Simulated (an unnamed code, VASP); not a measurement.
# What PBE and HSE06 cost for CO2

The system is a crystal of composition CO2. A run at the HSE06 level (12 atoms, 4×4×4 k mesh) needed 26 s in the unnamed code, on one NVIDIA H100 GPU and 2 threads of an AMD EPYC 7R13 (Zen 3).

Cell: 12 atoms, space group Pa-3, edges of 5.442 Å, angles of 90°, 13.43 Å³ per atom. Single points with forces, stress and bands on a path, run with the unnamed code. Settings: no spin polarisation. Each run used one NVIDIA H100 GPU and 2 threads of an AMD EPYC 7R13 (Zen 3).

| Method | Basis | k mesh | Gap (eV) | Pressure (GPa) | Largest force (eV/Å) | Wall time | Notes |
| --- | --- | --- | --- | --- | --- | --- | --- |
| PBE | PAW, 420 eV | 6×6×6 | 6.97 | 5.0 | 0.765 | 1.9 s |  |
| r²SCAN | PAW, 500 eV | 6×6×6 | 7.59 | 0.6 | 0.079 | 2.1 s |  |
| HSE06 | PAW, 420 eV | 4×4×4 | 8.73 | −0.1 | 0.743 | 26 s | also fields on a grid |
| PBE0 | PAW, 420 eV | 4×4×4 | 9.52 | −0.2 | 0.760 | 25 s | also fields on a grid |

No ratio to PBE is drawn for r²SCAN, HSE06 or PBE0, since the runs differ in settings.

Starting cell: 12 atoms, space group Pa-3, edges of 5.713 Å, angles of 90°, 15.54 Å³ per atom. Relaxations of cell and atoms, run with VASP 6.6.1. Settings: plane waves to 600 eV with PAW (C, O); a 4×4×4 k mesh; no spin polarisation.

| Method | Relaxed volume (Å³/atom) | Gap (eV) |
| --- | --- | --- |
| PBE-D3(BJ) | 14.75 | 6.72 |
| r²SCAN | 13.68 | 7.49 |

The cell relaxes to 13.68 Å³ per atom with r²SCAN, against 14.75 with PBE-D3(BJ).

Each step of the r²SCAN (VASP) run was launched with `mpirun -np 1 vasp_std > vasp.out`.

Each time is the wall time of a single run on a host shared with other jobs, which makes it rough. Other jobs may have used the GPU too. The times of the unnamed code are those of a development build of December 2026. Gaps are read on the k mesh, which can miss the band edges. The results hold for the settings shown, and need not be converged.
